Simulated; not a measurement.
# The cost of calculations on Si16N15O8

The system is a supercell of composition Si16N15O8 with a charge of −1 per cell. A run at the PBE0 level (39 atoms, 1×1×1 shifted k mesh) took 67 s, on 8 threads of an Arm Neoverse N1, building on an earlier run.

Cell: 39 atoms, edges of 7.355, 10.161 and 10.489 Å, angles of 41.7°, 66.8° and 71.5°, 12.28 Å³ per atom. Single points with forces, computed with an electronic-structure code. Settings: plane waves to 420 eV with PAW (an earlier set); a 1×1×1 shifted k mesh; no spin polarisation. Hardware for each run: 8 threads of an Arm Neoverse N1.

| Method | Gap (eV) | Largest force (eV/Å) | Wall time | Notes |
| --- | --- | --- | --- | --- |
| PBEsol | 0.02 | 3.281 | 6.5 s |  |
| PBE0 | 1.58 | 3.423 | 67 s | started from an earlier run |

No cost ratio is given, since the runs differ in settings. The gap is 1.56 eV wider with PBE0 than with PBEsol. The forces show that the atoms are well away from equilibrium.

The PBE0 run was launched with `dft run input.yaml --threads 8 --pin off --max-ram 18841MiB --backend cpu --events-out ev --progress --plain --runs-dir out`.

Each time is the wall time of a single run on a host shared with other jobs, which makes it rough. The times of the program are those of a development build of December 2026. Gaps lie between the cell's highest filled and lowest empty level on the k mesh. The 1×1×1 mesh is coarse, and a denser one would cost more. Results belong to these settings; their convergence is not shown here.
